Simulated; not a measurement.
Timings for Li4O4: PBE, r²SCAN and more

The system is a sheet of composition Li4O4. A run at the r²SCAN level (8 atoms, 4×8×1 k mesh) took 41 s, on 4 threads of an Intel Xeon 6975P-C (Granite Rapids). Every run below took under a minute.

Cell: 8 atoms, edges of 6.484, 3.465 and 29.829 Å, angles of 90°, 90° and 122.3°. Single points with forces and stress, run with an electronic-structure code. Settings: no spin polarisation. Hardware for each run: 4 threads of an Intel Xeon 6975P-C (Granite Rapids).

Method  Basis        k mesh  Gap (eV)  Largest force (eV/Å)  Wall time  Notes
PBE     PAW, 420 eV  4×6×1   2.72      0.001                 2.8 s
PBEsol  PAW, 420 eV  4×8×1   2.78      0.425                 28 s       also bands on a path, DOS, Bader charges, populations and fields on a grid
r²SCAN  PAW, 500 eV  4×8×1   3.34      0.253                 41 s       also bands on a path, DOS, Bader charges, populations and fields on a grid

No ratio to PBE is drawn for r²SCAN, since the runs differ in settings.

The r²SCAN run was launched with:
    dft run input.yaml --threads 4 --pin off --max-ram 8192MiB --backend cpu --events-out ev --progress --plain --runs-dir out

Times are wall-clock times, each measured once on a host shared with other jobs, which makes it rough. The times of the program are those of a development build of December 2026. Gaps are read on the k mesh, which can miss the band edges. Results belong to these settings; their convergence is not shown here.
